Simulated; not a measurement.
# What HF and r²SCAN cost for MgGaNH5O

MgGaNH5O has 9 atoms, and is taken here as neutral and with spin multiplicity 2. A run at the r²SCAN-D4/def2-SVP level (103 basis functions) finished in 4.2 s, on 2 threads of an Arm Neoverse V1. Every run below took under ten seconds.

Neighbour distances include: Mg–Ga 2.79 Å, Ga–O 1.91 Å, Ga–N 1.85 Å, Mg–O 1.91 Å. Single points, computed with an electronic-structure code. Settings: unrestricted. Each one ran with 2 threads of an Arm Neoverse V1.
- r²SCAN-D4 (def2-SVP, 103 functions; no search from other starts): 4.2 s; energy −2257.41757 hartree
- HF (STO-3G, 42 functions): 1.6 s; energy −2228.63949 hartree

No ratio is drawn from the two times, since the runs differ in settings.

The r²SCAN-D4/def2-SVP run was launched with `dft run input.yaml --threads 2 --pin off --max-ram 4350MiB --events-out events.jsonl --progress --plain --runs-dir runs`.

Each time is the wall time of a single run on a host shared with other jobs, which makes it rough. The program was a development build of December 2026, and later builds may differ in speed. Unless noted, its times include a search for a lower state from other starts. The results hold for the settings shown, and need not be converged.
